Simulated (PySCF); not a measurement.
# The cost of calculations on C2LuN2S2

C2LuN2S2 has 7 atoms, and is taken here with a charge of +1 and with spin multiplicity 1. A run at the ωB97X level (125 basis functions) needed 12 s in PySCF, on 2 threads of an Intel Xeon Platinum 8581C (Emerald Rapids), building on an earlier run. Every run below took under a minute.

Neighbour distances: Lu–N 2.03 Å, Lu–C 3.24 Å, C–S 1.55 Å, C–N 1.22 Å. Single points with forces, computed with PySCF 2.14.0. Settings: Lu lcecp-1-SVP with ECP60, N def2-SVP, C def2-SVP, S def2-SVP (125 functions); density fitting; 14 f electrons in the core, outside the multiplicity; started from an earlier run. Hardware for each run: 2 threads of an Intel Xeon Platinum 8581C (Emerald Rapids).
- TPSS: 13 s; energy −1021.63777 hartree, HOMO–LUMO gap 2.12 eV
- ωB97X: 12 s; energy −1021.47398 hartree, HOMO–LUMO gap 7.63 eV

No cost ratio is given, because of a start from an earlier run.

The ωB97X run was launched with `OMP_NUM_THREADS=2 python run.py`.

Each time is the wall time of a single run on a shared host, where other jobs can slow it. The results hold for the settings shown, and need not be converged.
